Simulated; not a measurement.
# C5H6BrNS at 3 levels of theory: results, times and hardware

C5H6BrNS (SMILES NCc1cc(Br)cs1) has 14 atoms, and is taken here as neutral and with spin multiplicity 1. A run at the CCSD(T)/def2-SVP level (164 basis functions) finished in 66 s, on 4 threads of an Arm Neoverse V2. Every run below took under five minutes.

Neighbour distances include: C–Br 1.90 Å, C–S 1.73 to 1.75 Å, C–N 1.46 Å, C–C 1.37 to 1.51 Å. Single points, computed with an electronic-structure code. Each one ran with 4 threads of an Arm Neoverse V2.

| Method | Basis | Energy (hartree) | Correlation energy (hartree) | Wall time | Notes |
| --- | --- | --- | --- | --- | --- |
| MP2 | def2-TZVPP (360 functions) | −3218.77482 | −1.47043 | 14 s | 20 frozen orbitals |
| CCSD(T) | def2-SVP (164 functions) | −3217.86177 | −1.29130 | 66 s | 20 frozen orbitals |

No ratio is drawn from the two times, since the runs differ in settings.

Another geometry was used too. Neighbour distances include: C–Br 1.89 Å, C–S 1.72 to 1.74 Å, C–N 1.45 Å, C–C 1.36 to 1.50 Å. Single point, computed with an electronic-structure code. Settings: def2-SVP (164 functions); no search from other starts. r²SCAN-D4 took 2.4 s on 4 threads of an Arm Neoverse V2. Result: energy −3220.43091 hartree.

The CCSD(T)/def2-SVP run was launched with `dft run input.yaml --threads 4 --pin off --max-ram 7830MiB --events-out events.jsonl --progress --plain --runs-dir runs`.

Each time is the wall time of a single run on a shared host, where other jobs can slow it. The program was a development build of December 2026, and later builds may differ in speed. Unless noted, its times include a search for a lower state from other starts. The results hold for the settings shown, and need not be converged.
